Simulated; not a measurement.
# Timings for Cd16Te15Se: PBE, HSE06 and more

The system is a supercell of composition Cd16Te15Se with a charge of −1 per cell. A run at the HSE06 level (32 atoms, 1×1×1 shifted k mesh) took 87 s, on one NVIDIA H100 GPU and 2 threads of an AMD EPYC 7R13 (Zen 3), building on an earlier run. Every run below took under five minutes.

Cell: 32 atoms, edges of 11.356 Å, angles of 109.5°, 35.23 Å³ per atom. Single points with forces, computed with an electronic-structure code. Settings: a 1×1×1 shifted k mesh; spin-polarised; total moment held. Each one ran with one NVIDIA H100 GPU and 2 threads of an AMD EPYC 7R13 (Zen 3).

| Method | Basis | Gap (eV) | Largest force (eV/Å) | Net moment (μB) | Wall time | Notes |
| --- | --- | --- | --- | --- | --- | --- |
| PBE | PAW (an earlier set), 550 eV | 0.07 | 0.028 | 1.00 | 9.9 s |  |
| r²SCAN | PAW (an earlier set), 500 eV | 0.12 | 0.029 | 1.00 | 17 s |  |
| HSE06 | PAW (an earlier set), 420 eV | – | 0.032 | – | 87 s | started from an earlier run; also populations, field gradients and analysis of states |

No ratio to PBE is drawn for r²SCAN or HSE06, since the runs differ in settings. At one k point in this cell, the results of HSE06 may be off.

Each time is the wall time of a single run on a host shared with other jobs, which makes it rough. Other jobs may have used the GPU too. The times of the program are those of a development build of December 2026. With spin, its times can include a search for a lower state. Gaps lie between the cell's highest filled and lowest empty level on the k mesh. Results belong to these settings; their convergence is not shown here.
